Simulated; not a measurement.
# What r²SCAN and CCSD(T) cost for C2H8O2SSi

C2H8O2SSi (SMILES O[SiH](O)CCS) has 14 atoms, and is taken here as neutral and with spin multiplicity 1. A run at the CCSD(T)/def2-SVP level (132 basis functions) took 17 s, on 4 threads of an Arm Neoverse V1. Every run below took under a minute.

Neighbour distances include: C–S 1.85 Å, Si–O 1.66 Å, Si–C 1.88 Å, C–C 1.53 Å. Single points, computed with an electronic-structure code. Hardware for each run: 4 threads of an Arm Neoverse V1.

| Method | Basis | Energy (hartree) | Correlation energy (hartree) | Wall time | Notes |
| --- | --- | --- | --- | --- | --- |
| MP2 | def2-TZVPP (320 functions) | −917.95282 | −1.13372 | 7.5 s | 14 frozen orbitals |
| CCSD(T) | def2-SVP (132 functions) | −917.26401 | −0.97604 | 17 s | 14 frozen orbitals |

No ratio is drawn from the two times, since the runs differ in settings.

Another geometry was used too. Neighbour distances include: C–S 1.83 Å, Si–O 1.62 to 1.63 Å, Si–C 1.90 Å, C–C 1.51 Å. Single point, run with an electronic-structure code. Settings: def2-SVP (132 functions); no search from other starts. r²SCAN-D4 took 1.8 s on 4 threads of an Arm Neoverse V1. Result: energy −918.68133 hartree.

The CCSD(T)/def2-SVP run was launched with `dft run input.yaml --threads 4 --pin off --max-ram 7830MiB --events-out events.jsonl --progress --plain --runs-dir runs`.

Each time is the wall time of a single run on a shared host, where other jobs can slow it. The program was a development build of December 2026, and later builds may differ in speed. Unless noted, its times include a search for a lower state from other starts. Results belong to these settings; their convergence is not shown here.
